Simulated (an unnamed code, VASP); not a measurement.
# Timings for WS2: PBE and r²SCAN

The system is a crystal of composition WS2. A run at the r²SCAN level (3 atoms, 8×8×6 k mesh) finished in 5.1 min in VASP, with 1 MPI rank on an AMD EPYC (Zen 5).

Cell: 3 atoms, space group C2/m, edges of 3.707, 3.707 and 4.457 Å, angles of 90°, 90° and 63°, 18.20 Å³ per atom. Single points with forces and stress, run with VASP 6.6.1. Settings: an 8×8×6 k mesh; no spin polarisation.

| Method | Basis | Gap (eV) | Pressure (GPa) | Largest force (eV/Å) | Wall time | Hardware | Notes |
| --- | --- | --- | --- | --- | --- | --- | --- |
| PBE | PAW (S, W_sv), 520 eV | none | −5.4 | 1.505 | 1.7 min | 1 MPI rank, Intel Xeon 6975P-C (Granite Rapids) |  |
| r²SCAN | PAW (S, W_sv), 550 eV | none | −6.9 | 1.659 | 5.1 min | 1 MPI rank, AMD EPYC (Zen 5) | also fields on a grid |

No ratio is drawn from the two times, since the runs differ in hardware and settings. The forces show that the atoms are well away from equilibrium. The time of r²SCAN includes a first step with PBE, which took 78 s.

Starting cell: 6 atoms, edges of 3.159, 3.159 and 12.712 Å, angles of 104.4°, 104.4° and 60°, 17.54 Å³ per atom. Relaxation of cell and atoms, run with the unnamed code. Settings: plane waves to 500 eV with PAW; an 8×8×2 k mesh; no spin polarisation; r²SCAN+rVV10. Result: relaxed volume 17.98 Å³/atom, no gap.

Each step of the r²SCAN run was launched with `mpirun -np 1 vasp_std > vasp.out`.

Times are wall-clock times, each measured once on a host shared with other jobs, which makes it rough. The unnamed code was a development build of December 2026. The results hold for the settings shown, and need not be converged.
